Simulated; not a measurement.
# C5H7ClF2O: results and run times by method

C5H7ClF2O (SMILES FC(Cl)C1CCOC1F) has 16 atoms, and is taken here as neutral and with spin multiplicity 1. A run at the CCSD(T)/def2-SVP level (165 basis functions) took 1.8 min, on 4 threads of an Arm Neoverse V1. Every run below took under five minutes.

Neighbour distances include: C–Cl 1.81 Å, C–F 1.37 to 1.41 Å, C–O 1.38 to 1.45 Å, C–C 1.51 to 1.54 Å. Single points, run with an electronic-structure code. Hardware for each run: 4 threads of an Arm Neoverse V1.
- MP2 (def2-TZVPP, 388 functions; 13 frozen orbitals): 22 s; energy −928.60226 hartree, correlation energy −1.75216 hartree
- CCSD(T) (def2-SVP, 165 functions; 13 frozen orbitals): 1.8 min; energy −927.61031 hartree, correlation energy −1.47224 hartree

No cost ratio is given, since the runs differ in settings.

Another geometry was used too. Neighbour distances include: C–Cl 1.78 Å, C–F 1.36 to 1.39 Å, C–O 1.36 to 1.43 Å, C–C 1.52 to 1.54 Å. Single point, run with an electronic-structure code. Settings: def2-SVP (165 functions); no search from other starts. r²SCAN-D4 took 3.0 s on 4 threads of an Arm Neoverse V1. Result: energy −929.09185 hartree.

The CCSD(T)/def2-SVP run was launched with `dft run input.yaml --threads 4 --pin off --max-ram 7830MiB --events-out events.jsonl --progress --plain --runs-dir runs`.

Times are wall-clock times, each measured once on a host shared with other jobs, which makes it rough. The program was a development build of December 2026, and later builds may differ in speed. Unless noted, its times include a search for a lower state from other starts. Results belong to these settings; their convergence is not shown here.
